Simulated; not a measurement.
# Timings for CH4AlN: PBE, CCSD(T) and more

CH4AlN has 7 atoms, and is taken here as neutral and with spin multiplicity 1. A run at the CCSD(T)/def2-TZVPP level (160 basis functions) took 15 s, on 2 threads of an Arm Neoverse V2. Every run below took under a minute.

Neighbour distances: Al–C 1.84 Å, C–N 1.27 Å, Al–H 1.58 Å, N–H 1.02 Å. Single points, computed with an electronic-structure code. Settings: def2-TZVPP (160 functions). Hardware for each run: 2 threads of an Arm Neoverse V2.

| Method | Energy (hartree) | Correlation energy (hartree) | HOMO–LUMO gap (eV) | Wall time | Notes |
| --- | --- | --- | --- | --- | --- |
| PBE-D4 | −337.39094 | – | – | 1.2 s |  |
| r²SCAN-D4 | −337.56132 | – | – | 2.8 s |  |
| B3LYP-D4 | −337.68332 | – | – | 1.7 s |  |
| PBE0-D4 | −337.41747 | – | 4.18 | 1.6 s |  |
| ωB97M-V | −337.58584 | – | – | 5.5 s |  |
| CCSD(T) | −337.01137 | −0.48781 | – | 15 s | 7 frozen orbitals |

With matching settings and hardware, r²SCAN-D4 took about 2.2 times as long as PBE-D4, ωB97M-V about 4.4 times and CCSD(T) about 12 times.

The CCSD(T) run was launched with `dft run in.yaml --threads 2 --pin off --events-out ev --progress --plain --max-ram 4352MiB`.

Each time is the wall time of a single run on a shared host, where other jobs can slow it. The program was a development build of December 2026, and later builds may differ in speed. Unless noted, its times include a search for a lower state from other starts. The results hold for the settings shown, and need not be converged.
